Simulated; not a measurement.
# ScInF6 at 3 levels of theory: results, times and hardware

The system is a crystal of composition ScInF6. A run at the r²SCAN level (8 atoms, 4×4×6 k mesh) needed 21 s, on 1 thread of an Intel Xeon Platinum 8488C (Sapphire Rapids), building on an earlier run. Every run below took under five minutes.

Cell: 8 atoms, space group P4/m, edges of 5.808, 5.808 and 4.131 Å, angles of 90°, 17.42 Å³ per atom. Single points, computed with an electronic-structure code. Settings: a 4×4×6 k mesh; no spin polarisation. Each run used 1 thread of an Intel Xeon Platinum 8488C (Sapphire Rapids).
- LDA (plane waves to 420 eV with PAW; also forces, stress, bands on a path, DOS, Bader charges, populations and fields on a grid): 2.3 min; gap 4.94 eV, pressure −6.3 GPa, largest force 0.110 eV/Å
- PBE (plane waves to 420 eV with PAW; started from an earlier run; also analysis of states): 13 s; gap 5.19 eV
- r²SCAN (plane waves to 500 eV with PAW; started from an earlier run; also analysis of states): 21 s; gap 6.05 eV

No ratio to PBE is drawn for r²SCAN, since the runs differ in settings.

The r²SCAN run was launched with `dft run input.yaml --threads 1 --pin off --max-ram 2560MiB --backend cpu --events-out ev --progress --plain --runs-dir out`.

Each time is the wall time of a single run on a host shared with other jobs, which makes it rough. The program was a development build of December 2026, and later builds may differ in speed. Gaps are read on the k mesh, which can miss the band edges. The results hold for the settings shown, and need not be converged.
